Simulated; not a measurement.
# B32P31H at 2 levels of theory: results, times and hardware

The system is a supercell of composition B32P31H with a charge of −1 per cell. A run at the HSE06 level (64 atoms, 1×1×1 shifted k mesh) needed 3.7 min, on 7 threads of an Arm Neoverse V2. Every run below took under five minutes.

Cell: 64 atoms, edges of 9.040 Å, angles of 90°, 11.54 Å³ per atom. Single point with forces, populations and analysis of states, run with an electronic-structure code. Settings: plane waves to 420 eV with PAW; a 1×1×1 shifted k mesh; spin-polarised; symmetry off. HSE06 took 3.7 min on 7 threads of an Arm Neoverse V2. Result: largest force 0.317 eV/Å.

At one k point in this cell, the results of HSE06 may be off.

Starting cell: 64 atoms, edges of 9.040 Å, angles of 90°, 11.54 Å³ per atom. Its atoms' positions may differ from those above. Relaxation of the atoms, run with an electronic-structure code. Further output: populations. Settings: plane waves to 420 eV with PAW; a 1×1×1 shifted k mesh; spin-polarised; symmetry off. PBEsol took 85 s on 7 threads of an Arm Neoverse V2. Result: gap 0.23 eV, net moment 1.00 μB.

The HSE06 run was launched with `dft run in.yaml --threads 7 --pin off --max-ram 13300MiB --runs-dir r --events-out ev --progress --plain`.

Times are wall-clock times, each measured once on a host shared with other jobs, which makes it rough. The program was a development build of December 2026, and later builds may differ in speed. With spin, its times can include a search for a lower state. Gaps lie between the cell's highest filled and lowest empty level on the k mesh. Some runs may not have reached the lowest state. Results belong to these settings; their convergence is not shown here.
